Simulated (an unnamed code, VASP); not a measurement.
# What HSE06 cost for Zn16Se13S3

The system is a periodic cell of composition Zn16Se13S3. A run at the HSE06 level (64 atoms, 1×1×1 k mesh) finished in 30 s in the unnamed code, on one NVIDIA GB200 GPU and 8 threads of an Arm Neoverse V2.

Cell: 64 atoms, space group P1, edges of 11.162 Å, angles of 90°, 21.73 Å³ per atom. Single point with forces, populations and analysis of states, run with the unnamed code. Settings: plane waves to 420 eV with PAW; a 1×1×1 k mesh; no spin polarisation. HSE06 took 30 s on one NVIDIA GB200 GPU and 8 threads of an Arm Neoverse V2. Result: gap 2.64 eV, largest force 0.069 eV/Å.

The cell is the same as above. Single point with forces and stress, run with VASP 6.6.1. Settings: plane waves to 500 eV with PAW (S, Se, Zn); a 1×1×1 shifted k mesh; no spin polarisation; symmetry off. PBEsol result: gap 2.48 eV, pressure 0.3 GPa, largest force 0.007 eV/Å.

The HSE06 run was launched with `dft run in.yaml --threads 8 --pin off --max-ram 118750MiB --runs-dir r --events-out ev --progress --plain --backend cuda --devices 0, --max-vram 170GiB`.

Times are wall-clock times, each measured once on a host shared with other jobs, which makes it rough. Other jobs may have used the GPU too. The unnamed code was a development build of December 2026, and later builds may differ in speed. Gaps are read on the k mesh, which can miss the band edges. The results hold for the settings shown, and need not be converged.
